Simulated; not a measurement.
# How long does r²SCAN take for PtTeSe3?

The system is a crystal of composition PtTeSe3. A relaxation of cell and atoms at the r²SCAN+rVV10 level (5 atoms, 8×8×8 k mesh) took 3.4 min, on 2 threads of an Arm Neoverse V2. Every run below took under five minutes.

Starting cell: 5 atoms, space group R3m, edges of 8.433 Å, angles of 26.8°, 21.51 Å³ per atom. Relaxation of cell and atoms, run with an electronic-structure code. Settings: plane waves to 500 eV with PAW; an 8×8×8 k mesh; no spin polarisation. r²SCAN+rVV10 took 3.4 min on 2 threads of an Arm Neoverse V2. Result: relaxed volume 21.92 Å³/atom, no gap.

Starting cell: 5 atoms, space group R3m, edges of 10.102 Å, angles of 23°, 27.65 Å³ per atom. Relaxation of cell and atoms, computed with an electronic-structure code. Settings: plane waves to 420 eV with PAW; a 6×6×6 k mesh; no spin polarisation. PBEsol took 1.7 min on 2 threads of an Arm Neoverse V2. Result: relaxed volume 21.51 Å³/atom, no gap.

The r²SCAN+rVV10 run was launched with `dft run input.yaml --threads 2 --pin off --max-ram 2211MiB --backend cpu --events-out ev --progress --plain --runs-dir out`.

Each time is the wall time of a single run on a host shared with other jobs, which makes it rough. The program was a development build of December 2026, and later builds may differ in speed. Results belong to these settings; their convergence is not shown here.
